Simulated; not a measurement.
# The cost of calculations on CrNF3

CrNF3 has 5 atoms, and is taken here as neutral and with spin multiplicity 1. A run at the RPA@PBE/def2-TZVP level (169 basis functions) took 2.8 s, on 4 threads of an Arm Neoverse V2, building on an earlier run.

Neighbour distances: Cr–F 1.69 Å, Cr–N 1.48 Å. Single points, computed with an electronic-structure code. Settings: no search from other starts. Each one ran with 4 threads of an Arm Neoverse V2.

| Method | Basis | Energy (hartree) | Correlation energy (hartree) | HOMO–LUMO gap (eV) | Wall time | Notes |
| --- | --- | --- | --- | --- | --- | --- |
| LDA | def2-TZVP (169 functions) | −1394.48401 | – | 3.33 | 0.65 s | started from an earlier run |
| revPBE-D4 | def2-TZVP (169 functions) | −1398.83087 | – | 3.42 | 1.2 s | started from an earlier run |
| B97M-V | def2-TZVP (169 functions) | −1398.62428 | – | 3.74 | 4.1 s | started from an earlier run |
| r²SCAN-D4 | def2-TZVP (169 functions) | −1398.84428 | – | 3.70 | 2.5 s | started from an earlier run |
| HF | 6-31G (63 functions) | −1395.67602 | – | 14.07 | 0.90 s |  |
| PBE0-D4 | def2-TZVP (169 functions) | −1398.39924 | – | 6.15 | 1.7 s | started from an earlier run |
| r²SCAN0-D4 | def2-TZVP (169 functions) | −1398.68181 | – | 6.38 | 3.1 s | started from an earlier run |
| ωB97M-V | def2-TZVP (169 functions) | −1398.79581 | – | 10.98 | 6.0 s | started from an earlier run |
| MP2 | def2-TZVP (169 functions) | −1397.80186 | −1.77112 | – | 4.6 s | 9 frozen orbitals; started from an earlier run |
| RPA@PBE | def2-TZVP (169 functions) | −1398.20256 | −2.29944 | – | 2.8 s | 9 frozen orbitals; started from an earlier run |

No ratio to LDA/def2-TZVP is drawn for the higher levels, because of a start from an earlier run.

The RPA@PBE/def2-TZVP run was launched with `dft run in.yaml --threads 4 --pin off --events-out ev --progress --plain --max-ram 3916MiB`.

Times are wall-clock times, each measured once on a host shared with other jobs, which makes it rough. The times of the program are those of a development build of December 2026. The results hold for the settings shown, and need not be converged.
